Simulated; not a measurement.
Na2Ta2AlSi at 2 levels of theory: results, times and hardware

The system is a crystal of composition Na2Ta2AlSi. A run at the r²SCAN level (6 atoms, 10×10×4 k mesh) took 6.4 min, on 1 thread of an Arm Neoverse V2. Every run below took under ten minutes.

Cell: 6 atoms, space group P4mm, edges of 3.410, 3.418 and 11.465 Å, angles of 90°, 22.27 Å³ per atom. Single points with forces, stress, bands on a path, DOS, Bader charges, populations and fields on a grid, run with an electronic-structure code. Settings: a 10×10×4 k mesh; no spin polarisation. Hardware for each run: 1 thread of an Arm Neoverse V2.

Method  Basis        Gap (eV)  Pressure (GPa)  Largest force (eV/Å)  Wall time
PBE     PAW, 420 eV  none      0.0             0.006                 3.5 min
r²SCAN  PAW, 500 eV  none      −1.2            0.170                 6.4 min

No ratio is drawn from the two times, since the runs differ in settings.

The r²SCAN run was launched with:
    dft run input.yaml --threads 1 --pin off --max-ram 2560MiB --backend cpu --events-out ev --progress --plain --runs-dir out

Times are wall-clock times, each measured once on a shared host, where other jobs can slow it. The times of the program are those of a development build of December 2026. Results belong to these settings; their convergence is not shown here.
